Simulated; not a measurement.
# What HF and PBE0 cost for SiN2H5

SiN2H5 (SMILES [NH][SiH2]N) has 8 atoms, and is taken here as neutral and with spin multiplicity 2. A geometry optimisation at the PBE0-D4/def2-TZVP level (129 basis functions) took 48 s, on 1 thread of an Arm Neoverse V1.

Neighbour distances at the start: Si–N 1.73 to 1.77 Å, Si–H 1.51 Å, N–H 1.02 to 1.04 Å. Geometry optimisations, run with an electronic-structure code. Settings: def2-TZVP (129 functions); unrestricted.

| Method | Energy (hartree) | Dipole (D) | Wall time | Hardware |
| --- | --- | --- | --- | --- |
| HF | −400.80763 | 0.39 | 42 s | 1 thread, Intel Xeon Platinum 8259CL (Cascade Lake) |
| PBE0-D4 | −401.78764 | 0.40 | 48 s | 1 thread, Arm Neoverse V1 |

No cost ratio is given, since the runs differ in hardware.

The PBE0-D4 run was launched with `dft run input.yaml --threads 1 --pin off --max-ram 2560MiB --backend cpu --events-out ev --progress --plain --runs-dir out`.

Times are wall-clock times, each measured once on a host shared with other jobs, which makes it rough. The program was a development build of December 2026, and later builds may differ in speed. Unless noted, its times include a search for a lower state from other starts. The results hold for the settings shown, and need not be converged.
